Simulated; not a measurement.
# The cost of calculations on C3H6Si

C3H6Si (SMILES [SiH3]C1C=C1) has 10 atoms, and is taken here as neutral and with spin multiplicity 1. A run at the CCSD(T)/def2-TZVPP level (219 basis functions) took 85 s, on 2 threads of an Arm Neoverse V1. Every run below took under five minutes.

Neighbour distances: Si–C 1.87 Å, C–C 1.28 to 1.51 Å, Si–H 1.49 Å, C–H 1.08 to 1.10 Å. Single points, computed with an electronic-structure code. Hardware for each run: 2 threads of an Arm Neoverse V1.

| Method | Basis | Energy (hartree) | Correlation energy (hartree) | HOMO–LUMO gap (eV) | Dipole (D) | Wall time | Notes |
| --- | --- | --- | --- | --- | --- | --- | --- |
| LDA | def2-TZVPP (219 functions) | −405.08282 | – | 4.41 | – | 1.5 s |  |
| revPBE-D4 | def2-TZVPP (219 functions) | −407.29235 | – | 4.57 | – | 2.5 s |  |
| B97M-V | def2-TZVPP (219 functions) | −407.29295 | – | 5.03 | – | 12 s |  |
| r²SCAN-D4 | def2-TZVPP (219 functions) | −407.26097 | – | 4.94 | 1.42 | 6.0 s | also forces |
| CAM-B3LYP-D4 | def2-TZVPP (219 functions) | −407.30271 | – | 9.15 | – | 3.9 s |  |
| HSE06-D4 | def2-TZVPP (219 functions) | −407.08354 | – | 5.89 | – | 3.8 s |  |
| PBE0-D4 | def2-TZVPP (219 functions) | −407.09804 | – | 6.68 | – | 3.3 s |  |
| PBE-QIDH | def2-TZVPP (219 functions) | −406.98639 | – | – | – | 7.0 s | 8 frozen orbitals |
| MP2 | def2-QZVPP (421 functions) | −406.63507 | −0.64812 | – | – | 26 s | 8 frozen orbitals |
| RPA@PBE | def2-TZVPP (219 functions) | −406.97288 | −1.04247 | – | – | 6.5 s | 8 frozen orbitals |
| CCSD(T) | def2-TZVPP (219 functions) | −406.65061 | −0.67782 | – | – | 85 s | 8 frozen orbitals |

At the same numerical settings on the same kind of machine, PBE-QIDH/def2-TZVPP took about 4.7 times as long as LDA/def2-TZVPP, RPA@PBE/def2-TZVPP about 4.3 times and CCSD(T)/def2-TZVPP about 56 times. No ratio to LDA/def2-TZVPP is drawn for r²SCAN-D4/def2-TZVPP or MP2/def2-QZVPP, since the runs differ in settings.

The CCSD(T)/def2-TZVPP run was launched with `dft run in.yaml --threads 2 --pin off --events-out ev --progress --plain --max-ram 4352MiB`.

Times are wall-clock times, each measured once on a host shared with other jobs, which makes it rough. The program was a development build of December 2026, and later builds may differ in speed. Unless noted, its times include a search for a lower state from other starts. Results belong to these settings; their convergence is not shown here.
